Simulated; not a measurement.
# The cost of calculations on AlNO

AlNO has 3 atoms, and is taken here with a charge of +1 and with spin multiplicity 2. A run at the r²SCAN-D4/def2-SVP level (46 basis functions) needed 3.3 s, on 1 thread of an Intel Xeon at 2.5 GHz (Skylake/Cascade Lake). Every run below took under ten seconds.

Neighbour distances: Al–N 1.87 Å, N–O 1.16 Å. Single points, run with an electronic-structure code. Settings: unrestricted. Hardware for each run: 1 thread of an Intel Xeon at 2.5 GHz (Skylake/Cascade Lake).

| Method | Basis | Energy (hartree) | Wall time | Notes |
| --- | --- | --- | --- | --- |
| r²SCAN-D4 | def2-SVP (46 functions) | −371.74587 | 3.3 s | no search from other starts |
| HF | STO-3G (19 functions) | −366.38280 | 1.6 s |  |

No cost ratio is given, since the runs differ in settings. ⟨S²⟩ of the unrestricted determinant reaches 1.10, against 0.75 for a pure spin state.

The r²SCAN-D4/def2-SVP run was launched with `dft run input.yaml --threads 1 --pin off --max-ram 2610MiB --events-out events.jsonl --progress --plain --runs-dir runs`.

Each time is the wall time of a single run on a host shared with other jobs, which makes it rough. The times of the program are those of a development build of December 2026. Unless noted, its times include a search for a lower state from other starts. The results hold for the settings shown, and need not be converged.
